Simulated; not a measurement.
B11 at 3 levels of theory: results, times and hardware

B11 has 11 atoms, and is taken here as neutral and with spin multiplicity 2. A run at the PBE0-D4/def2-TZVP level (341 basis functions) took 32 s, on 4 threads of an Arm Neoverse V1, building on an earlier run. Every run below took under a minute.

Neighbour distances: B–B 1.54 to 1.94 Å. Single points, computed with an electronic-structure code. Settings: def2-TZVP (341 functions); unrestricted; no search from other starts; started from an earlier run. Hardware for each run: 4 threads of an Arm Neoverse V1.

Method     Energy (hartree)  Dipole (D)  Wall time  Notes
PBE-D4     −272.68500        0.24        37 s       also forces
r²SCAN-D4  −272.92577        –           33 s
PBE0-D4    −272.71627        –           32 s

No ratio to PBE-D4 is drawn for r²SCAN-D4 or PBE0-D4, since the runs differ in settings. ⟨S²⟩ of the unrestricted determinant reaches 1.22, against 0.75 for a pure spin state.

The PBE0-D4 run was launched with:
    dft run in.yaml --threads 4 --pin off --events-out ev --progress --plain --max-ram 6963MiB

Each time is the wall time of a single run on a shared host, where other jobs can slow it. The program was a development build of December 2026, and later builds may differ in speed. Results belong to these settings; their convergence is not shown here.
